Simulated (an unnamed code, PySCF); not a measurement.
# CH9ClO2Si3 at 4 levels of theory: results, times and hardware

CH9ClO2Si3 (SMILES [SiH3]O[SiH2]O[SiH2]CCl) has 16 atoms, and is taken here as neutral and with spin multiplicity 1. A run at the CCSD(T)/def2-SVP level (159 basis functions) needed 37 s in the unnamed code, on 4 threads of an Arm Neoverse V2.

Neighbour distances include: C–Cl 1.82 Å, Si–O 1.65 to 1.66 Å, Si–C 1.89 Å, Si–H 1.48 to 1.49 Å. Single points, run with the unnamed code. Each one ran with 4 threads of an Arm Neoverse V2.
- MP2 (def2-TZVPP, 387 functions; 23 frozen orbitals): 14 s; energy −1520.66648 hartree, correlation energy −1.19885 hartree
- CCSD(T) (def2-SVP, 159 functions; 23 frozen orbitals): 37 s; energy −1519.78357 hartree, correlation energy −1.03556 hartree

No cost ratio is given, since the runs differ in settings.

Another geometry was used too. Neighbour distances include: C–Cl 1.78 Å, Si–O 1.61 to 1.62 Å, Si–C 1.91 Å, Si–H 1.45 to 1.46 Å. NMR calculation with field gradients, run with PySCF 2.14.0 (with in-house routines). Settings: pcSseg-1 (192 functions); density fitting; PBE0. Result: mean C shielding 155.7 ppm, mean H shielding 27.04 ppm, HOMO–LUMO gap 7.91 eV.

Another geometry was used too. Neighbour distances include: C–Cl 1.78 Å, Si–O 1.61 to 1.63 Å, Si–C 1.91 Å, Si–H 1.45 to 1.46 Å. Single point, run with the unnamed code. Settings: def2-SVP (159 functions); no search from other starts. r²SCAN-D4 took 2.8 s on 4 threads of an Arm Neoverse V2. Result: energy −1522.02661 hartree.

The CCSD(T)/def2-SVP run was launched with `dft run input.yaml --threads 4 --pin off --max-ram 7830MiB --events-out events.jsonl --progress --plain --runs-dir runs`.

Each time is the wall time of a single run on a host shared with other jobs, which makes it rough. The times of the unnamed code are those of a development build of December 2026. Unless noted, its times include a search for a lower state from other starts. The results hold for the settings shown, and need not be converged.
